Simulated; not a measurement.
# SnGeNH5F: results and run times by method

SnGeNH5F (SMILES [NH3+][SnH2][Ge][F]) has 9 atoms, and is taken here with a charge of +1 and with spin multiplicity 1. A run at the r²SCAN-D4/def2-SVP level (111 basis functions) took 1.6 s, on 2 threads of an Intel Xeon Platinum 8375C (Ice Lake). Every run below took under ten seconds.

Neighbour distances include: Sn–Ge 2.93 Å, Sn–N 2.34 Å, Ge–F 1.77 Å, Sn–H 1.73 Å. Single points, computed with an electronic-structure code. Hardware for each run: 2 threads of an Intel Xeon Platinum 8375C (Ice Lake).

| Method | Basis | Energy (hartree) | HOMO–LUMO gap (eV) | Wall time | Notes |
| --- | --- | --- | --- | --- | --- |
| r²SCAN-D4 | def2-SVP (111 functions) | −2448.30818 | 2.46 | 1.6 s | no search from other starts; core potential |
| HF | STO-3G (60 functions) | −8169.61151 | – | 0.67 s |  |

No cost ratio is given, since the runs differ in settings.

The r²SCAN-D4/def2-SVP run was launched with `dft run input.yaml --threads 2 --pin off --max-ram 4350MiB --events-out events.jsonl --progress --plain --runs-dir runs`.

Times are wall-clock times, each measured once on a host shared with other jobs, which makes it rough. The times of the program are those of a development build of December 2026. Unless noted, its times include a search for a lower state from other starts. Results belong to these settings; their convergence is not shown here.
